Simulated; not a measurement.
What PBE and HSE06 cost for In32O48F

The system is a supercell of composition In32O48F. A run at the HSE06 level (81 atoms, 1×1×1 k mesh) finished in 16 s, on one NVIDIA H100 GPU and 4 threads of an AMD EPYC 7R13 (Zen 3).

Cell: 81 atoms, edges of 10.289 Å, angles of 90°, 13.45 Å³ per atom. Single points with forces, computed with an electronic-structure code. Settings: spin-polarised; total moment held. Each one ran with one NVIDIA H100 GPU and 4 threads of an AMD EPYC 7R13 (Zen 3).

Method  Basis                         k mesh         Gap (eV)  Largest force (eV/Å)  Net moment (μB)  Wall time
PBE     PAW (an earlier set), 420 eV  1×1×1 shifted  0.86      0.064                 1.00             3.0 s
r²SCAN  PAW (an earlier set), 500 eV  1×1×1          1.25      0.359                 1.00             3.5 s
HSE06   PAW (an earlier set), 420 eV  1×1×1          2.15      0.917                 1.00             16 s

No ratio to PBE is drawn for r²SCAN or HSE06, since the runs differ in settings.

Times are wall-clock times, each measured once on a shared host, where other jobs can slow it. Other jobs may have used the GPU too. The times of the program are those of a development build of December 2026. With spin, its times can include a search for a lower state. Gaps lie between the cell's highest filled and lowest empty level on the k mesh. The results hold for the settings shown, and need not be converged.
